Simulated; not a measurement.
# How long does PBE0 take for C2H8B2OSSi?

C2H8B2OSSi (SMILES B[SiH2]C1OB(C)S1) has 15 atoms, and is taken here as neutral and with spin multiplicity 1. A geometry optimisation at the PBE0-D4/6-31G* level (129 basis functions) took 4.1 min, on 2 threads of an Intel Xeon Platinum 8488C (Sapphire Rapids). Every run below took under five minutes.

Neighbour distances at the start include: C–S 1.80 Å, B–S 1.91 Å, Si–C 1.89 Å, B–Si 1.98 Å. Geometry optimisations, run with an electronic-structure code.

| Method | Basis | Energy (hartree) | Dipole (D) | Wall time | Hardware | Notes |
| --- | --- | --- | --- | --- | --- | --- |
| PBE-D4 | STO-3G (51 functions) | −882.72810 | 1.48 | 2.0 min | 1 thread, Arm Neoverse V2 | no search from other starts |
| PBE0-D4 | 6-31G* (129 functions) | −893.11890 | 0.49 | 4.1 min | 2 threads, Intel Xeon Platinum 8488C (Sapphire Rapids) |  |

No cost ratio is given, since the runs differ in hardware and settings.

The PBE0-D4/6-31G* run was launched with `dft run input.yaml --threads 2 --pin off --max-ram 3072MiB --backend cpu --events-out ev --progress --plain --runs-dir out`.

Times are wall-clock times, each measured once on a shared host, where other jobs can slow it. The times of the program are those of a development build of December 2026. Unless noted, its times include a search for a lower state from other starts. Results belong to these settings; their convergence is not shown here.
